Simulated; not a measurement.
# Timings for CH2AlFSi: PBE, CCSD(T) and more

CH2AlFSi has 6 atoms, and is taken here as neutral and with spin multiplicity 1. A run at the CCSD(T)/def2-TZVPP level (174 basis functions) needed 32 s, on 2 threads of an Arm Neoverse V1. Every run below took under a minute.

Neighbour distances include: Al–Si 2.57 Å, Si–C 1.67 Å, Al–C 2.10 Å, C–F 1.31 Å. Single points, computed with an electronic-structure code. Settings: def2-TZVPP (174 functions). Each run used 2 threads of an Arm Neoverse V1.
- PBE-D4: 1.9 s; energy −670.62677 hartree
- r²SCAN-D4: 4.0 s; energy −670.92751 hartree
- B3LYP-D4: 2.9 s; energy −671.09564 hartree
- PBE0-D4: 2.7 s; energy −670.66731 hartree, HOMO–LUMO gap 5.01 eV
- ωB97M-V: 9.5 s; energy −670.97102 hartree
- CCSD(T) (12 frozen orbitals): 32 s; energy −669.92319 hartree, correlation energy −0.64781 hartree

At the same numerical settings on the same kind of machine, r²SCAN-D4 took about 2.2 times as long as PBE-D4, ωB97M-V about 5.1 times and CCSD(T) about 17 times.

The CCSD(T) run was launched with `dft run in.yaml --threads 2 --pin off --events-out ev --progress --plain --max-ram 4352MiB`.

Times are wall-clock times, each measured once on a shared host, where other jobs can slow it. The times of the program are those of a development build of December 2026. Unless noted, its times include a search for a lower state from other starts. The results hold for the settings shown, and need not be converged.
